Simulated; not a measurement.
# C4H4AgO at 10 levels of theory: results, times and hardware

C4H4AgO has 10 atoms, and is taken here with a charge of +1 and with spin multiplicity 1. A run at the CCSD(T)/def2-TZVPPD level (312 basis functions) finished in 6.0 s, on one NVIDIA H100 GPU and 2 threads of an AMD EPYC 7R13 (Zen 3). Every run below took under a minute.

Neighbour distances: Ag–C 2.34 to 2.42 Å, C–O 1.34 to 1.35 Å, C–C 1.35 to 1.43 Å, C–H 1.08 Å. Single points, run with an electronic-structure code. Settings: core potential.

| Method | Basis | Energy (hartree) | Correlation energy (hartree) | HOMO–LUMO gap (eV) | Wall time | Hardware | Notes |
| --- | --- | --- | --- | --- | --- | --- | --- |
| PBE-D4 | def2-TZVPPD (312 functions) | −376.60776 | – | – | 2.6 s | 1 × NVIDIA H100 + 2 threads, AMD EPYC 7R13 (Zen 3) |  |
| revPBE-D4 | def2-TZVPPD (312 functions) | −376.88755 | – | – | 2.3 s | 1 × NVIDIA H100 + 2 threads, AMD EPYC 7R13 (Zen 3) |  |
| B97M-V | def2-TZVPPD (312 functions) | −376.84008 | – | – | 3.0 s | 1 × NVIDIA H100 + 2 threads, AMD EPYC 7R13 (Zen 3) |  |
| r²SCAN-D4 | def2-TZVPPD (312 functions) | −376.78826 | – | – | 2.7 s | 1 × NVIDIA H100 + 2 threads, AMD EPYC 7R13 (Zen 3) |  |
| B3LYP-D4 | def2-TZVPPD (312 functions) | −376.93059 | – | – | 2.3 s | 1 × NVIDIA H100 + 2 threads, AMD EPYC 7R13 (Zen 3) |  |
| HSE06-D4 | def2-TZVPPD (312 functions) | −376.58995 | – | – | 2.1 s | 1 × NVIDIA H100 + 2 threads, AMD EPYC 7R13 (Zen 3) |  |
| PBE0-D4 | def2-TZVPPD (312 functions) | −376.60298 | – | 4.49 | 3.1 s | 1 × NVIDIA H100 + 2 threads, AMD EPYC 7R13 (Zen 3) |  |
| B2PLYP | def2-TZVPPD (312 functions) | −376.59661 | – | – | 2.9 s | 1 × NVIDIA H100 + 2 threads, AMD EPYC 7R13 (Zen 3) | 5 frozen orbitals |
| MP2 | def2-QZVPPD (538 functions) | −376.29415 | −1.65426 | – | 3.9 s | 1 × NVIDIA H100 + 2 threads, AMD EPYC 7R13 (Zen 3) | 5 frozen orbitals |
| CCSD(T) | def2-SVP (121 functions) | −375.40786 | −1.07550 | – | 33 s | 2 threads, AMD EPYC 7R13 (Zen 3) | 5 frozen orbitals |
| CCSD(T) | def2-TZVPPD (312 functions) | −376.19270 | −1.56345 | – | 6.0 s | 1 × NVIDIA H100 + 2 threads, AMD EPYC 7R13 (Zen 3) | 5 frozen orbitals |

No ratio to PBE-D4/def2-TZVPPD is drawn for the higher levels, because of different hardware or settings or a GPU on a shared host.

The CCSD(T)/def2-TZVPPD run was launched with `dft run in.yaml --threads 2 --pin off --events-out ev --progress --plain --max-ram 22528MiB --backend cuda --devices 0, --max-vram 18GiB`.

Times are wall-clock times, each measured once on a host shared with other jobs, which makes it rough. Other jobs may have used the GPU too. The program was a development build of December 2026, and later builds may differ in speed. Unless noted, its times include a search for a lower state from other starts. The results hold for the settings shown, and need not be converged.
